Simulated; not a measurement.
# Timings for Zn3Ga5N5O3: PBEsol and r²SCAN

The system is a periodic cell of composition Zn3Ga5N5O3. A run at the r²SCAN level (96 atoms, 1×1×1 shifted k mesh) finished in 4.8 s, on one NVIDIA GB200 GPU and 8 threads of an Arm Neoverse V2. Every run below took under ten seconds.

Cell: 96 atoms, space group P1, edges of 9.621, 11.116 and 10.453 Å, angles of 90°, 11.65 Å³ per atom. Single point with forces, populations and analysis of states, computed with an electronic-structure code. Settings: plane waves to 500 eV with PAW; a 1×1×1 shifted k mesh; no spin polarisation; symmetry off. r²SCAN took 4.8 s on one NVIDIA GB200 GPU and 8 threads of an Arm Neoverse V2. Result: gap 2.14 eV, largest force 0.198 eV/Å.

Starting cell: 96 atoms, space group P1, edges of 9.602, 11.087 and 10.393 Å, angles of 90°, 11.53 Å³ per atom. Relaxation of the atoms and part of the cell, run with an electronic-structure code. Further output: populations. Settings: plane waves to 420 eV with PAW; a 1×1×1 shifted k mesh; no spin polarisation; symmetry off. PBEsol took 9.5 s on one NVIDIA GB200 GPU and 8 threads of an Arm Neoverse V2. Result: relaxed volume 11.65 Å³/atom, gap 1.77 eV.

The r²SCAN run was launched with `dft run in.yaml --threads 8 --pin off --max-ram 118750MiB --runs-dir r --events-out ev --progress --plain --backend cuda --devices 0, --max-vram 170GiB`.

Each time is the wall time of a single run on a shared host, where other jobs can slow it. Other jobs may have used the GPU too. The times of the program are those of a development build of December 2026. Gaps are read on the k mesh, which can miss the band edges. Results belong to these settings; their convergence is not shown here.
